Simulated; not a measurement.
# Timings for C4H2BrNO2: r²SCAN and PBE0

C4H2BrNO2 (SMILES O=Cc1ncoc1Br) has 10 atoms, and is taken here as neutral and with spin multiplicity 3, which need not be its ground state. A run at the PBE0/def2-SVPD level (203 basis functions) needed 18 s, on 4 threads of an Arm Neoverse V1.

Neighbour distances include: C–Br 1.85 Å, C–O 1.21 to 1.36 Å, C–N 1.29 to 1.39 Å, C–C 1.38 to 1.47 Å. Single point, run with an electronic-structure code. Settings: def2-SVPD (203 functions); unrestricted. PBE0 took 18 s on 4 threads of an Arm Neoverse V1. Result: energy −2931.58508 hartree.

Another geometry was used too. Neighbour distances include: C–Br 1.84 Å, C–O 1.20 to 1.35 Å, C–N 1.29 to 1.37 Å, C–C 1.38 to 1.46 Å. Single point, computed with an electronic-structure code. Settings: def2-SVP (140 functions); unrestricted; no search from other starts. r²SCAN-D4 took 8.1 s on 4 threads of an Arm Neoverse V1. Result: energy −2932.06168 hartree.

The PBE0/def2-SVPD run was launched with `dft run input.yaml --threads 4 --pin off --max-ram 7830MiB --events-out events.jsonl --progress --plain --runs-dir runs`.

Each time is the wall time of a single run on a shared host, where other jobs can slow it. The program was a development build of December 2026, and later builds may differ in speed. Unless noted, its times include a search for a lower state from other starts. Results belong to these settings; their convergence is not shown here.
